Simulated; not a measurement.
# MgNH3F: results and run times by method

MgNH3F (SMILES [NH3+][Mg][F]) has 6 atoms, and is taken here with a charge of +1 and with spin multiplicity 1. A run at the CCSD(T)/def2-TZVPP level (136 basis functions) finished in 84 s, on 2 threads of an Arm Neoverse V2. Every run below took under five minutes.

Neighbour distances: Mg–F 1.75 Å, Mg–N 2.07 Å, N–H 1.02 to 1.03 Å. The geometry need not be a minimum. Single points with forces, run with an electronic-structure code. Settings: def2-TZVPP (136 functions). Each run used 2 threads of an Arm Neoverse V2.

| Method | Energy (hartree) | Correlation energy (hartree) | HOMO–LUMO gap (eV) | Wall time | Notes |
| --- | --- | --- | --- | --- | --- |
| PBE-D4 | −356.09844 | – | – | 1.1 s |  |
| r²SCAN-D4 | −356.28973 | – | – | 2.2 s |  |
| PBE0-D4 | −356.12035 | – | 6.58 | 1.4 s |  |
| ωB97M-V | −356.32497 | – | – | 5.0 s |  |
| CCSD(T) | −355.87654 | −0.70218 | – | 84 s | 3 frozen orbitals |

On like hardware and at like settings, r²SCAN-D4 took about 2.0 times as long as PBE-D4, ωB97M-V about 4.5 times and CCSD(T) about 76 times.

The CCSD(T) run was launched with `dft run in.yaml --threads 2 --pin off --events-out ev --progress --plain --max-ram 3481MiB`.

Times are wall-clock times, each measured once on a shared host, where other jobs can slow it. The program was a development build of December 2026, and later builds may differ in speed. Unless noted, its times include a search for a lower state from other starts. The results hold for the settings shown, and need not be converged.
